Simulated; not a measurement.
# The cost of calculations on CHBBrCl

CHBBrCl (SMILES B#CBr.Cl) has 5 atoms, and is taken here as neutral and with spin multiplicity 1. A run at the r²SCAN-D4/def2-SVP level (83 basis functions) took 3.3 s, on 1 thread of an Arm Neoverse V1. Every run below took under ten seconds.

Neighbour distances: C–Br 1.84 Å, B–C 1.32 Å, Cl–H 1.28 Å. No bond of normal length joins CBBr and HCl, which come within 2.64 Å. Single points, computed with an electronic-structure code. Each one ran with 1 thread of an Arm Neoverse V1.
- r²SCAN-D4 (def2-SVP, 83 functions; no search from other starts): 3.3 s; energy −3097.06633 hartree
- HF (STO-3G, 38 functions): 0.64 s; energy −3061.24896 hartree

No cost ratio is given, since the runs differ in settings.

The r²SCAN-D4/def2-SVP run was launched with `dft run input.yaml --threads 1 --pin off --max-ram 2610MiB --events-out events.jsonl --progress --plain --runs-dir runs`.

Each time is the wall time of a single run on a host shared with other jobs, which makes it rough. The times of the program are those of a development build of December 2026. Unless noted, its times include a search for a lower state from other starts. The results hold for the settings shown, and need not be converged.
